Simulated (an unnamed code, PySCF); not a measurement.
Timings for C3H2F3N: LDA, CCSD(T) and more

C3H2F3N (SMILES N#CCC(F)(F)F) has 9 atoms, and is taken here as neutral and with spin multiplicity 1. A run at the CCSD(T)/def2-TZVPP level (245 basis functions) finished in 7.5 s in the unnamed code, on one NVIDIA H100 GPU and 2 threads of an AMD EPYC 7R13 (Zen 3). Every run below took under five minutes.

Neighbour distances: C–F 1.33 to 1.34 Å, C–N 1.15 Å, C–C 1.45 to 1.52 Å, C–H 1.09 Å. Single points, computed with the unnamed code.

Method      Basis                        Energy (hartree)  Correlation energy (hartree)  HOMO–LUMO gap (eV)  Dipole (D)  Wall time  Hardware                                            Notes
LDA         def2-TZVPP (245 functions)   −466.61302        –                             7.56                –           1.5 s      2 threads, AMD EPYC 7R13 (Zen 3)
BLYP-D4     def2-TZVPP (245 functions)   −469.93704        –                             7.58                –           2.7 s      2 threads, AMD EPYC 7R13 (Zen 3)
B97M-V      def2-TZVPP (245 functions)   −469.88520        –                             8.24                –           11 s       2 threads, AMD EPYC 7R13 (Zen 3)
r²SCAN-D4   def2-TZVPP (245 functions)   −469.78262        –                             8.19                3.32        6.0 s      2 threads, AMD EPYC 7R13 (Zen 3)                    also forces
HSE06-D4    def2-TZVPP (245 functions)   −469.49783        –                             9.32                –           4.1 s      2 threads, AMD EPYC 7R13 (Zen 3)
PBE0-D4     def2-TZVPP (245 functions)   −469.51879        –                             10.11               –           4.3 s      2 threads, AMD EPYC 7R13 (Zen 3)
r²SCANh-D4  def2-TZVPP (245 functions)   −469.75616        –                             9.12                –           7.0 s      2 threads, AMD EPYC 7R13 (Zen 3)
B2PLYP      def2-TZVPP (245 functions)   −469.70554        –                             –                   –           8.0 s      2 threads, AMD EPYC 7R13 (Zen 3)                    7 frozen orbitals
MP2         cc-pV(Q+d)Z (445 functions)  −469.26902        −1.51794                      –                   –           15 s       1 × NVIDIA H100 + 2 threads, AMD EPYC 7R13 (Zen 3)  7 frozen orbitals
RPA@PBE     def2-TZVPP (245 functions)   −469.77459        −2.11551                      –                   –           7.0 s      2 threads, AMD EPYC 7R13 (Zen 3)                    7 frozen orbitals
CCSD(T)     def2-TZVPP (245 functions)   −469.20162        −1.46246                      –                   –           7.5 s      1 × NVIDIA H100 + 2 threads, AMD EPYC 7R13 (Zen 3)  7 frozen orbitals

With matching settings and hardware, PBE0-D4/def2-TZVPP took about 2.8 times as long as LDA/def2-TZVPP, B2PLYP/def2-TZVPP about 5.3 times and RPA@PBE/def2-TZVPP about 4.7 times. No ratio to LDA/def2-TZVPP is drawn for r²SCAN-D4/def2-TZVPP, MP2/cc-pV(Q+d)Z or CCSD(T)/def2-TZVPP, since the runs differ in hardware or settings.

Neighbour distances: C–F 1.33 to 1.34 Å, C–N 1.15 Å, C–C 1.45 to 1.52 Å, C–H 1.09 Å. NMR calculations, computed with PySCF 2.14.0 (with in-house routines). Settings: pcSseg-2 (280 functions); density fitting. Hardware for each run: 1 thread of an Arm Neoverse N1.

Method   Mean C shielding (ppm)  Mean H shielding (ppm)  HOMO–LUMO gap (eV)
KT3      94.4                    28.62                   7.59
ωB97X-D  91.8                    28.77                   13.73

On like hardware and at like settings, ωB97X-D took about as long as KT3.

The CCSD(T)/def2-TZVPP run was launched with:
    dft run in.yaml --threads 2 --pin off --events-out ev --progress --plain --max-ram 32768MiB --backend cuda --devices 0, --max-vram 18GiB

Each time is the wall time of a single run on a host shared with other jobs, which makes it rough. Other jobs may have used the GPU too. The times of the unnamed code are those of a development build of December 2026. Unless noted, its times include a search for a lower state from other starts. Results belong to these settings; their convergence is not shown here.
